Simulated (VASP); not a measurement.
# How long does r²SCAN take for Si4C5H?

The system is a slab of composition Si4C5H. A run at the r²SCAN level (10 atoms, 9×9×1 k mesh) finished in 1.8 h in VASP, with 1 MPI rank on a virtual AMD Turin.

Cell: 10 atoms, edges of 3.081, 3.081 and 27.724 Å, angles of 90°. Single point with forces, stress and populations, run with VASP 6.6.1. Settings: plane waves to 520 eV with PAW (C, H, Si); a 9×9×1 k mesh; spin-polarised. PBEsol took 15 min with 1 MPI rank on an AMD EPYC 9R45 (Zen 5). Result: no gap, largest force 1.967 eV/Å, net moment 0.06 μB.

The forces show that the atoms are well away from equilibrium.

Another structure of this composition: 10 atoms, edges of 3.075, 3.075 and 28.299 Å, angles of 90°, 90° and 120°. Single point with forces, stress and populations, run with VASP 6.6.1. Settings: plane waves to 520 eV with PAW (C, H, Si); a 9×9×1 k mesh; spin-polarised. r²SCAN took 1.8 h with 1 MPI rank on a virtual AMD Turin. Result: no gap, largest force 2.868 eV/Å.

The forces show that the atoms are well away from equilibrium. The time of r²SCAN includes a first step with PBE, which took 32 min. A busy host probably lengthened the run of r²SCAN.

Each step of the r²SCAN run was launched with `mpirun -np 1 vasp_std > vasp.out`.

Each time is the wall time of a single run on a shared host, where other jobs can slow it. The results hold for the settings shown, and need not be converged.
